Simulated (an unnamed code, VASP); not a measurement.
RhBi at 4 levels of theory: results, times and hardware

The system is a crystal of composition RhBi. A run at the HSE06 level (4 atoms, 4×4×3 k mesh) took 77 min in VASP, with 1 MPI rank on an Intel Xeon Platinum 8375C (Ice Lake).

Cell: 4 atoms, space group P6_3/mmc, edges of 4.094, 4.094 and 5.663 Å, angles of 90°, 90° and 120°, 20.55 Å³ per atom. Single points with forces and stress, run with VASP 6.6.1. Settings: no spin polarisation.

Method  Basis                      k mesh  Gap (eV)  Pressure (GPa)  Wall time  Hardware                                                 Notes
PBEsol  PAW (Bi_d, Rh_pv), 500 eV  6×6×4   none      0.4             36 s       1 MPI rank, Intel Xeon
r²SCAN  PAW (Bi_d, Rh_pv), 520 eV  6×6×4   none      3.5             2.5 min    1 MPI rank, Intel Xeon Platinum 8488C (Sapphire Rapids)
HSE06   PAW (Bi_d, Rh_pv), 400 eV  4×4×3   none      0.2             77 min     1 MPI rank, Intel Xeon Platinum 8375C (Ice Lake)         also fields on a grid

No ratio to PBEsol is drawn for r²SCAN or HSE06, since the runs differ in hardware and settings. The times of r²SCAN and HSE06 include a first step with PBE, which took 27 s and 15 s.

The starting cell is the same as above. Relaxations of cell and atoms, run with the unnamed code. Settings: no spin polarisation.

Method  Basis        k mesh   Relaxed volume (Å³/atom)  Gap (eV)
PBE     PAW, 420 eV  6×6×4    21.60                     none
r²SCAN  PAW, 500 eV  12×12×8  21.02                     none

Each step of the HSE06 run was launched with:
    mpirun -np 1 vasp_std > vasp.out

Each time is the wall time of a single run on a shared host, where other jobs can slow it. The results hold for the settings shown, and need not be converged.
